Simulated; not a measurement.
# Timings for C2H3AlO2: LDA, CCSD(T) and more

C2H3AlO2 (SMILES C#[C][Al]([OH])[OH]) has 8 atoms, and is taken here as neutral and with spin multiplicity 1. A run at the CCSD(T)/def2-TZVPP level (208 basis functions) finished in 64 s, on 2 threads of an Intel Xeon Platinum 8259CL (Cascade Lake).

Neighbour distances include: Al–O 1.68 to 1.69 Å, Al–C 1.89 Å, C–C 1.21 Å, O–H 0.96 Å. Single points, computed with an electronic-structure code. Each run used 2 threads of an Intel Xeon Platinum 8259CL (Cascade Lake).

| Method | Basis | Energy (hartree) | Correlation energy (hartree) | HOMO–LUMO gap (eV) | Dipole (D) | Wall time | Notes |
| --- | --- | --- | --- | --- | --- | --- | --- |
| LDA | def2-TZVPP (208 functions) | −468.22050 | – | 5.51 | – | 1.4 s |  |
| BLYP-D4 | def2-TZVPP (208 functions) | −471.04189 | – | 5.50 | – | 2.5 s |  |
| B97M-V | def2-TZVPP (208 functions) | −470.96769 | – | 5.99 | – | 8.5 s |  |
| r²SCAN-D4 | def2-TZVPP (208 functions) | −470.92585 | – | 6.07 | 1.28 | 4.6 s | also forces |
| HSE06-D4 | def2-TZVPP (208 functions) | −470.68132 | – | 6.88 | – | 3.6 s |  |
| PBE0-D4 | def2-TZVPP (208 functions) | −470.69860 | – | 7.67 | – | 3.2 s |  |
| r²SCANh-D4 | def2-TZVPP (208 functions) | −470.90963 | – | 6.84 | – | 4.9 s |  |
| PBE-QIDH | def2-TZVPP (208 functions) | −470.57829 | – | – | – | 6.5 s | 9 frozen orbitals |
| MP2 | def2-QZVPP (388 functions) | −470.25030 | −0.91629 | – | – | 20 s | 9 frozen orbitals |
| RPA@PBE | def2-TZVPP (208 functions) | −470.58218 | −1.31730 | – | – | 6.5 s | 9 frozen orbitals |
| CCSD(T) | def2-TZVPP (208 functions) | −470.21680 | −0.90060 | – | – | 64 s | 9 frozen orbitals |

At the same numerical settings on the same kind of machine, PBE-QIDH/def2-TZVPP took about 4.5 times as long as LDA/def2-TZVPP, RPA@PBE/def2-TZVPP about 4.5 times and CCSD(T)/def2-TZVPP about 44 times. No ratio to LDA/def2-TZVPP is drawn for r²SCAN-D4/def2-TZVPP or MP2/def2-QZVPP, since the runs differ in settings.

The CCSD(T)/def2-TZVPP run was launched with `dft run in.yaml --threads 2 --pin off --events-out ev --progress --plain --max-ram 4352MiB`.

Times are wall-clock times, each measured once on a shared host, where other jobs can slow it. The times of the program are those of a development build of December 2026. Unless noted, its times include a search for a lower state from other starts. The results hold for the settings shown, and need not be converged.
